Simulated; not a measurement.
What PBE and HSE06 cost for Ga4As3N

The system is a crystal of composition Ga4As3N. A run at the HSE06 level (8 atoms, 4×4×4 k mesh) took 4.3 min, on 4 threads of an Intel Xeon Platinum 8488C (Sapphire Rapids).

Cell: 8 atoms, space group R3m, edges of 12.680 Å, angles of 17.4°, 19.82 Å³ per atom. Single points with forces, stress and bands on a path, computed with an electronic-structure code. Settings: no spin polarisation. Hardware for each run: 4 threads of an Intel Xeon Platinum 8488C (Sapphire Rapids).

Method  Basis        k mesh  Gap (eV)  Pressure (GPa)  Largest force (eV/Å)  Wall time  Notes
PBE     PAW, 420 eV  8×8×8   none      3.2             0.183                 20 s       also fields on a grid
r²SCAN  PAW, 500 eV  8×8×8   none      0.0             0.001                 26 s
HSE06   PAW, 420 eV  4×4×4   none      0.8             0.187                 4.3 min    also fields on a grid

No ratio to PBE is drawn for r²SCAN or HSE06, since the runs differ in settings.

Starting cell: 8 atoms, space group R3m, edges of 12.862 Å, angles of 17.4°, 20.64 Å³ per atom. Relaxation of cell and atoms, run with an electronic-structure code. Settings: plane waves to 500 eV with PAW; an 8×8×8 k mesh; no spin polarisation. r²SCAN took 1.8 min on 4 threads of an Intel Xeon Platinum 8488C (Sapphire Rapids). Result: relaxed volume 19.82 Å³/atom, no gap.

The HSE06 run was launched with:
    dft run input.yaml --threads 4 --pin off --max-ram 6451MiB --backend cpu --events-out ev --progress --plain --runs-dir out

Each time is the wall time of a single run on a host shared with other jobs, which makes it rough. The times of the program are those of a development build of December 2026. The 4×4×4 mesh is coarse, and a denser one would cost more. The results hold for the settings shown, and need not be converged.
